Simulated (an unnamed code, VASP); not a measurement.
# How long does B3LYP take for RuSi?

The system is a crystal of composition RuSi. A relaxation of cell and atoms at the B3LYP level (2 atoms, 5×5×5 k mesh) took 34 s in the unnamed code, on one NVIDIA H100 GPU and 2 threads of an AMD EPYC 7R13 (Zen 3).

Starting cell: 2 atoms, space group Pm-3m, edges of 2.916 Å, angles of 90°, 12.40 Å³ per atom. Relaxations of cell and atoms, run with the unnamed code. Settings: no spin polarisation.

| Method | Basis | k mesh | Relaxed volume (Å³/atom) | Gap (eV) | Wall time | Hardware |
| --- | --- | --- | --- | --- | --- | --- |
| PBE | PAW, 420 eV | 6×6×6 | 12.68 | none | 2.8 s | 1 thread, Arm Neoverse V1 |
| r²SCAN | PAW, 500 eV | 14×14×14 | 12.36 | none | 24 s | 1 thread, Intel Xeon Platinum 8259CL (Cascade Lake) |
| B3LYP | PAW, 420 eV | 5×5×5 | 12.70 | 1.14 | 34 s | 1 × NVIDIA H100 + 2 threads, AMD EPYC 7R13 (Zen 3) |
| HSE06 | PAW, 420 eV | 5×5×5 | 12.21 | 0.67 | 92 s | 1 × NVIDIA H100 + 2 threads, AMD EPYC 7R13 (Zen 3) |
| PBE0 | PAW, 420 eV | 5×5×5 | 12.21 | 1.20 | 38 s | 1 × NVIDIA H100 + 2 threads, AMD EPYC 7R13 (Zen 3) |

No ratio to PBE is drawn for the higher levels, since the runs differ in hardware and settings.

The starting cell is the same as at the start above. Relaxations of cell and atoms, run with VASP 6.6.1. Settings: no spin polarisation.

| Method | Basis | k mesh | Relaxed volume (Å³/atom) | Gap (eV) |
| --- | --- | --- | --- | --- |
| PBE | PAW (Ru_pv, Si), 600 eV | 7×7×7 | 12.72 | none |
| r²SCAN | PAW (Ru_pv, Si), 600 eV | 14×14×14 | 12.40 | none |
| PBE0 | PAW (Ru_pv, Si), 500 eV | 5×5×5 | 12.21 | 1.30 |

Each step of the PBE0 (VASP) run was launched with `mpirun -np 1 vasp_std > vasp.out`.

Each time is the wall time of a single run on a shared host, where other jobs can slow it. Other jobs may have used the GPU too. The times of the unnamed code are those of a development build of December 2026. Gaps are read on the k mesh, which can miss the band edges. Results belong to these settings; their convergence is not shown here.
